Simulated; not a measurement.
# CH5GaSn at 2 levels of theory: results, times and hardware

CH5GaSn (SMILES [CH3][GaH][SnH]) has 8 atoms, and is taken here as neutral and with spin multiplicity 3, which need not be its ground state. A run at the r²SCAN-D4/def2-SVP level (97 basis functions) needed 1.9 s, on 2 threads of an Intel Xeon 6975P-C (Granite Rapids). Every run below took under a minute.

Neighbour distances include: Ga–Sn 2.64 Å, Ga–C 2.08 Å, Sn–H 1.78 Å, Ga–H 1.67 Å. Single points, run with an electronic-structure code. Settings: unrestricted. Each one ran with 2 threads of an Intel Xeon 6975P-C (Granite Rapids).
- r²SCAN-D4 (def2-SVP, 97 functions; no search from other starts; core potential): 1.9 s; energy −2179.96714 hartree
- HF (STO-3G, 55 functions): 17 s; energy −7904.57429 hartree

No cost ratio is given, since the runs differ in settings. ⟨S²⟩ of the unrestricted determinant reaches 2.31, against 2.00 for a pure spin state.

The r²SCAN-D4/def2-SVP run was launched with `dft run input.yaml --threads 2 --pin off --max-ram 4350MiB --events-out events.jsonl --progress --plain --runs-dir runs`.

Each time is the wall time of a single run on a host shared with other jobs, which makes it rough. The program was a development build of December 2026, and later builds may differ in speed. Unless noted, its times include a search for a lower state from other starts. Results belong to these settings; their convergence is not shown here.
